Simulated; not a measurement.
# The cost of calculations on Zr5Pt3

The system is a crystal of composition Zr5Pt3. A relaxation of cell and atoms at the r²SCAN level (16 atoms, 6×6×8 k mesh) finished in 11 min, on 4 threads of an AMD EPYC (Zen 3).

Starting cell: 16 atoms, space group P6_3/mcm, edges of 8.283, 8.283 and 5.405 Å, angles of 90°, 90° and 120°, 20.07 Å³ per atom. Relaxations of cell and atoms, computed with an electronic-structure code. Settings: a 6×6×8 k mesh; no spin polarisation. Each run used 4 threads of an AMD EPYC (Zen 3).

| Method | Basis | Relaxed volume (Å³/atom) | Gap (eV) | Wall time |
| --- | --- | --- | --- | --- |
| LDA | PAW, 420 eV | 18.95 | none | 5.6 min |
| PBE-D3(BJ) | PAW, 420 eV | 19.40 | none | 8.0 min |
| r²SCAN | PAW, 500 eV | 19.90 | none | 11 min |

No ratio to PBE-D3(BJ) is drawn for r²SCAN, since the runs differ in settings.

The r²SCAN run was launched with `dft run input.yaml --threads 4 --pin off --max-ram 10240MiB --backend cpu --events-out ev --progress --plain --runs-dir out`.

Each time is the wall time of a single run on a host shared with other jobs, which makes it rough. The times of the program are those of a development build of December 2026. The results hold for the settings shown, and need not be converged.
